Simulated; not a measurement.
# AlSnGeH5F at 2 levels of theory: results, times and hardware

AlSnGeH5F has 9 atoms, and is taken here with a charge of +1 and with spin multiplicity 1. A run at the r²SCAN-D4/def2-SVP level (115 basis functions) finished in 3.3 s, on 2 threads of an Arm Neoverse V2. Every run below took under ten seconds.

Neighbour distances include: Al–Sn 3.14 Å, Al–Ge 2.66 Å, Al–F 1.72 Å, Sn–H 2.02 Å. Single points, run with an electronic-structure code. Hardware for each run: 2 threads of an Arm Neoverse V2.

| Method | Basis | Energy (hartree) | HOMO–LUMO gap (eV) | Wall time | Notes |
| --- | --- | --- | --- | --- | --- |
| r²SCAN-D4 | def2-SVP (115 functions) | −2635.86426 | 1.71 | 3.3 s | no search from other starts; core potential |
| HF | STO-3G (64 functions) | −8354.64715 | – | 0.76 s |  |

No ratio is drawn from the two times, since the runs differ in settings.

The r²SCAN-D4/def2-SVP run was launched with `dft run input.yaml --threads 2 --pin off --max-ram 4350MiB --events-out events.jsonl --progress --plain --runs-dir runs`.

Each time is the wall time of a single run on a shared host, where other jobs can slow it. The times of the program are those of a development build of December 2026. Unless noted, its times include a search for a lower state from other starts. The results hold for the settings shown, and need not be converged.
